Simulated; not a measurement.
# The cost of calculations on ErSb

The system is a crystal of composition ErSb. A run at the r²SCAN level (2 atoms, 10×10×10 k mesh) took 12 min, on 2 threads of an Arm Neoverse V1.

Cell: 2 atoms, space group Pm-3m, edges of 3.835 Å, angles of 90°, 28.21 Å³ per atom. Single points with forces, stress and populations, computed with an electronic-structure code. Settings: spin-polarised. Hardware for each run: 2 threads of an Arm Neoverse V1.
- PBE (plane waves to 420 eV with PAW; 6×6×6 mesh): 17 s; no gap, pressure −0.1 GPa, net moment 2.46 μB
- r²SCAN (plane waves to 500 eV with PAW; 10×10×10 mesh): 12 min; no gap, pressure −2.0 GPa, net moment 2.87 μB

No ratio is drawn from the two times, since the runs differ in settings.

The r²SCAN run was launched with `dft run input.yaml --threads 2 --pin off --max-ram 2662MiB --backend cpu --events-out ev --progress --plain --runs-dir out`.

Times are wall-clock times, each measured once on a shared host, where other jobs can slow it. The times of the program are those of a development build of December 2026. With spin, its times can include a search for a lower state. Some runs may not have reached the lowest state. Results belong to these settings; their convergence is not shown here.
